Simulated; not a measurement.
What PBE and CCSD(T) cost for TaH3O3F2

TaH3O3F2 (SMILES [OH][Ta]([OH])([OH])([F])[F]) has 9 atoms, and is taken here as neutral and with spin multiplicity 1. A run at the CCSD(T)/def2-TZVPP level (253 basis functions) finished in 9.3 min, on 4 threads of an Arm Neoverse V2. Every run below took under ten minutes.

Neighbour distances: Ta–F 1.87 to 1.91 Å, Ta–O 1.89 to 1.91 Å, O–H 0.96 Å. Single points, run with an electronic-structure code. Settings: core potential. Hardware for each run: 4 threads of an Arm Neoverse V2.

Method     Basis                       Energy (hartree)  Correlation energy (hartree)  HOMO–LUMO gap (eV)  Dipole (D)  Wall time  Notes
LDA        def2-TZVPP (253 functions)  −481.72953        –                             5.74                –           1.4 s
BLYP-D4    def2-TZVPP (253 functions)  −484.66269        –                             5.75                –           2.2 s
B97M-V     def2-TZVPP (253 functions)  −484.56811        –                             6.45                –           9.0 s
r²SCAN-D4  def2-TZVPP (253 functions)  −484.55586        –                             6.33                1.91        4.8 s      also forces
HSE06-D4   def2-TZVPP (253 functions)  −484.24161        –                             7.59                –           3.3 s
LC-ωPBE    def2-TZVPP (253 functions)  −484.48505        –                             13.60               –           2.5 s
PBE0-D4    def2-TZVPP (253 functions)  −484.26086        –                             8.38                –           3.0 s
B2PLYP     def2-TZVPP (253 functions)  −484.34968        –                             –                   –           6.0 s      5 frozen orbitals
MP2        def2-QZVPP (456 functions)  −483.92745        −1.79426                      –                   –           23 s       5 frozen orbitals
RPA@PBE    def2-TZVPP (253 functions)  −484.42049        −2.41883                      –                   –           10 s       5 frozen orbitals
CCSD(T)    def2-TZVPP (253 functions)  −483.79408        −1.68121                      –                   –           9.3 min    5 frozen orbitals

On like hardware and at like settings, B2PLYP/def2-TZVPP took about 4.5 times as long as LDA/def2-TZVPP, RPA@PBE/def2-TZVPP about 7.4 times and CCSD(T)/def2-TZVPP about 410 times. No ratio to LDA/def2-TZVPP is drawn for r²SCAN-D4/def2-TZVPP or MP2/def2-QZVPP, since the runs differ in settings.

Another geometry was used too. Neighbour distances: Ta–F 1.87 to 1.92 Å, Ta–O 1.87 to 1.90 Å, O–H 0.95 to 0.96 Å. Single points, run with an electronic-structure code. Settings: core potential.

Method   Basis                       Energy (hartree)  Correlation energy (hartree)  HOMO–LUMO gap (eV)  Dipole (D)  Wall time  Hardware                                            Notes
PBE-D4   def2-TZVPP (253 functions)  −484.32603        –                             5.73                1.90        4.6 s      2 threads, AMD EPYC 7R13 (Zen 3)                    also forces
MP2      def2-QZVPP (456 functions)  −483.93276        −1.79365                      –                   –           5.5 s      1 × NVIDIA H100 + 2 threads, AMD EPYC 7R13 (Zen 3)  5 frozen orbitals
CCSD(T)  def2-TZVPP (253 functions)  −483.79923        −1.68050                      –                   –           7.5 s      1 × NVIDIA H100 + 2 threads, AMD EPYC 7R13 (Zen 3)  5 frozen orbitals

No ratio to PBE-D4/def2-TZVPP is drawn for MP2/def2-QZVPP or CCSD(T)/def2-TZVPP, since the runs differ in hardware and settings.

Neighbour distances at the start: Ta–F 1.87 to 1.91 Å, Ta–O 1.78 to 1.85 Å, O–H 0.95 to 0.96 Å. Geometry optimisation, run with an electronic-structure code. Settings: def2-TZVP (213 functions); core potential. PBE0-D4 took 19 s on one NVIDIA H100 GPU and 2 threads of an AMD EPYC 7R13 (Zen 3). Result: energy −484.25223 hartree, dipole 1.96 D.

The CCSD(T)/def2-TZVPP (CPU) run was launched with:
    dft run in.yaml --threads 4 --pin off --events-out ev --progress --plain --max-ram 11315MiB

Times are wall-clock times, each measured once on a shared host, where other jobs can slow it. Other jobs may have used the GPU too. The times of the program are those of a development build of December 2026. Unless noted, its times include a search for a lower state from other starts. Results belong to these settings; their convergence is not shown here.
